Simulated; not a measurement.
# Timings for AlP: PBE and r²SCAN

The system is a crystal of composition AlP. A run at the r²SCAN level (12 atoms, 4×6×6 k mesh) finished in 2.2 min, on 4 threads of an Arm Neoverse V2. Every run below took under five minutes.

Cell: 12 atoms, space group Aem2, edges of 7.037, 6.731 and 6.731 Å, angles of 123.5°, 90° and 90°, 22.15 Å³ per atom. Single points with forces and stress, run with an electronic-structure code. Settings: no spin polarisation. Each run used 4 threads of an Arm Neoverse V2.

| Method | Basis | k mesh | Gap (eV) | Pressure (GPa) | Largest force (eV/Å) | Wall time | Notes |
| --- | --- | --- | --- | --- | --- | --- | --- |
| PBE | PAW, 420 eV | 4×4×4 | 2.11 | 0.0 | 0.003 | 3.5 s |  |
| r²SCAN | PAW, 500 eV | 4×6×6 | 2.46 | −1.3 | 0.029 | 2.2 min | also bands on a path, DOS and populations |

No cost ratio is given, since the runs differ in settings.

The r²SCAN run was launched with `dft run input.yaml --threads 4 --pin off --max-ram 8192MiB --backend cpu --events-out ev --progress --plain --runs-dir out`.

Each time is the wall time of a single run on a host shared with other jobs, which makes it rough. The program was a development build of December 2026, and later builds may differ in speed. Gaps are read on the k mesh, which can miss the band edges. Results belong to these settings; their convergence is not shown here.
